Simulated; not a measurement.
# WN2H4O2: results and run times by method

WN2H4O2 has 9 atoms, and is taken here with a charge of +1 and with spin multiplicity 2. A run at the PBE0-D4/def2-TZVP level (188 basis functions) finished in 10 s, on 4 threads of an Arm Neoverse V1, building on an earlier run. Every run below took under a minute.

Neighbour distances: W–O 1.92 Å, W–N 1.77 Å, O–H 0.97 Å, N–H 1.02 Å. Single points, computed with an electronic-structure code. Settings: def2-TZVP (188 functions); unrestricted; no search from other starts; core potential; started from an earlier run. Hardware for each run: 4 threads of an Arm Neoverse V1.

| Method | Energy (hartree) | Wall time |
| --- | --- | --- |
| PBE-D4 | −329.15153 | 3.4 s |
| r²SCAN-D4 | −329.28299 | 8.0 s |
| PBE0-D4 | −329.06217 | 10 s |

No ratio to PBE-D4 is drawn for r²SCAN-D4 or PBE0-D4, because of a start from an earlier run.

The PBE0-D4 run was launched with `dft run in.yaml --threads 4 --pin off --events-out ev --progress --plain --max-ram 3916MiB`.

Times are wall-clock times, each measured once on a shared host, where other jobs can slow it. The program was a development build of December 2026, and later builds may differ in speed. The results hold for the settings shown, and need not be converged.
